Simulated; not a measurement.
# How long does r²SCAN take for Sn2H2O3Cl2?

Sn2H2O3Cl2 (SMILES [OH][Sn][O][Sn]([OH])([Cl])[Cl]) has 9 atoms, and is taken here as neutral and with spin multiplicity 1. A run at the r²SCAN-D4/def2-SVP level (140 basis functions) finished in 5.7 s, on 2 threads of an Intel Xeon at 2.5 GHz (Skylake/Cascade Lake).

Neighbour distances: Sn–Cl 2.25 Å, Sn–O 1.90 to 2.04 Å, O–H 0.96 Å. Single points, computed with an electronic-structure code. Each one ran with 2 threads of an Intel Xeon at 2.5 GHz (Skylake/Cascade Lake).

| Method | Basis | Energy (hartree) | Wall time | Notes |
| --- | --- | --- | --- | --- |
| r²SCAN-D4 | def2-SVP (140 functions) | −1575.56289 | 5.7 s | no search from other starts; core potential |
| HF | STO-3G (89 functions) | −13058.61447 | 4.8 s |  |

No ratio is drawn from the two times, since the runs differ in settings.

The r²SCAN-D4/def2-SVP run was launched with `dft run input.yaml --threads 2 --pin off --max-ram 4350MiB --events-out events.jsonl --progress --plain --runs-dir runs`.

Times are wall-clock times, each measured once on a host shared with other jobs, which makes it rough. The program was a development build of December 2026, and later builds may differ in speed. Unless noted, its times include a search for a lower state from other starts. Results belong to these settings; their convergence is not shown here.
